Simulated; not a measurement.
# Timings for GaSi63C64H: PBE, HSE06 and more

The system is a supercell of composition GaSi63C64H. A run at the HSE06 level (129 atoms, 1×1×1 shifted k mesh) finished in 33 s, on one NVIDIA H100 GPU and 4 threads of an AMD EPYC 7R13 (Zen 3), building on an earlier run. Every run below took under a minute.

Cell: 129 atoms, edges of 12.388 Å, angles of 60°, 10.42 Å³ per atom. Single points with forces, run with an electronic-structure code. Settings: no spin polarisation. Each run used one NVIDIA H100 GPU and 4 threads of an AMD EPYC 7R13 (Zen 3).
- PBE (plane waves to 420 eV with PAW (an earlier set); 2×2×2 shifted mesh; started from an earlier run; also populations and analysis of states): 25 s; gap 1.65 eV, largest force 0.246 eV/Å
- r²SCAN (plane waves to 500 eV with PAW (an earlier set); 2×2×2 shifted mesh): 9.5 s; gap 2.00 eV, largest force 0.287 eV/Å
- HSE06 (plane waves to 420 eV with PAW (an earlier set); 1×1×1 shifted mesh; started from an earlier run; also populations and analysis of states): 33 s; gap 2.55 eV, largest force 0.290 eV/Å

No ratio to PBE is drawn for r²SCAN or HSE06, since the runs differ in settings.

Times are wall-clock times, each measured once on a host shared with other jobs, which makes it rough. Other jobs may have used the GPU too. The times of the program are those of a development build of December 2026. Gaps lie between the cell's highest filled and lowest empty level on the k mesh. Results belong to these settings; their convergence is not shown here.
